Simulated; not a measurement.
# Timings for C3H10SSi: r²SCAN, CCSD(T) and more

C3H10SSi (SMILES C[SiH](C)CS) has 15 atoms, and is taken here as neutral and with spin multiplicity 1. A run at the CCSD(T)/def2-SVP level (128 basis functions) needed 39 s, on 2 threads of an AMD EPYC (Zen 3). Every run below took under a minute.

Neighbour distances include: C–S 1.84 Å, Si–C 1.88 to 1.90 Å, S–H 1.35 Å, Si–H 1.50 Å. Single points, computed with an electronic-structure code. Hardware for each run: 2 threads of an AMD EPYC (Zen 3).
- MP2 (def2-TZVPP, 317 functions; 13 frozen orbitals): 25 s; energy −806.82266 hartree, correlation energy −0.84055 hartree
- CCSD(T) (def2-SVP, 128 functions; 13 frozen orbitals): 39 s; energy −806.37639 hartree, correlation energy −0.76818 hartree

No ratio is drawn from the two times, since the runs differ in settings.

Neighbour distances at the start include: C–S 1.84 Å, Si–C 1.83 to 1.86 Å, S–H 1.36 Å, Si–H 1.52 Å. Geometry optimisation, run with an electronic-structure code. Settings: STO-3G (43 functions); no search from other starts. PBE0 took 14 s on 1 thread of an Intel Xeon 6975P-C (Granite Rapids). Result: energy −798.49896 hartree, dipole 1.16 D.

Another geometry was used too. Neighbour distances include: C–S 1.83 Å, Si–C 1.90 to 1.91 Å, S–H 1.33 Å, Si–H 1.48 Å. Single point, computed with an electronic-structure code. Settings: def2-SVP (128 functions); no search from other starts. r²SCAN-D4 took 5.1 s on 2 threads of an AMD EPYC (Zen 3). Result: energy −807.60920 hartree, HOMO–LUMO gap 5.82 eV.

The CCSD(T)/def2-SVP run was launched with `dft run input.yaml --threads 2 --pin off --max-ram 5220MiB --events-out events.jsonl --progress --plain --runs-dir runs`.

Times are wall-clock times, each measured once on a host shared with other jobs, which makes it rough. The program was a development build of December 2026, and later builds may differ in speed. Unless noted, its times include a search for a lower state from other starts. The results hold for the settings shown, and need not be converged.
